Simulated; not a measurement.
# What PBE and HSE06 cost for LaGa11O17

The system is a supercell of composition LaGa11O17 with a charge of +2 per cell. A run at the HSE06 level (29 atoms, 1×1×1 shifted k mesh) finished in 48 s, on 8 threads of an AMD EPYC 7R43 (Zen 3).

Cell: 29 atoms, edges of 9.250, 5.877 and 6.416 Å, angles of 103.3°, 103.9° and 90°, 11.34 Å³ per atom. Single points with forces, run with an electronic-structure code. Settings: no spin polarisation. Hardware for each run: 8 threads of an AMD EPYC 7R43 (Zen 3).
- LDA (plane waves to 420 eV with PAW (an earlier set); 1×1×1 shifted mesh): 4.5 s; gap 3.36 eV, largest force 0.417 eV/Å
- PBE (plane waves to 420 eV with PAW (an earlier set); 2×2×2 shifted mesh): 11 s; gap 2.69 eV, largest force 0.085 eV/Å
- r²SCAN (plane waves to 500 eV with PAW (an earlier set); 1×1×1 shifted mesh): 6.7 s; gap 4.01 eV, largest force 0.457 eV/Å
- HSE06 (plane waves to 420 eV with PAW (an earlier set); 1×1×1 shifted mesh): 48 s; gap 5.18 eV, largest force 0.479 eV/Å

At the same numerical settings on the same kind of machine, HSE06 took about 11 times as long as LDA. No ratio to LDA is drawn for r²SCAN, since the runs differ in settings. From LDA to HSE06 the gap goes from 3.36 to 5.18 eV. At one k point in this cell, the results of HSE06 may be off.

The HSE06 run was launched with `dft run input.yaml --threads 8 --pin off --max-ram 18841MiB --backend cpu --events-out ev --progress --plain --runs-dir out`.

Each time is the wall time of a single run on a shared host, where other jobs can slow it. The times of the program are those of a development build of December 2026. Gaps lie between the cell's highest filled and lowest empty level on the k mesh. The 1×1×1 mesh is coarse, and a denser one would cost more. Results belong to these settings; their convergence is not shown here.
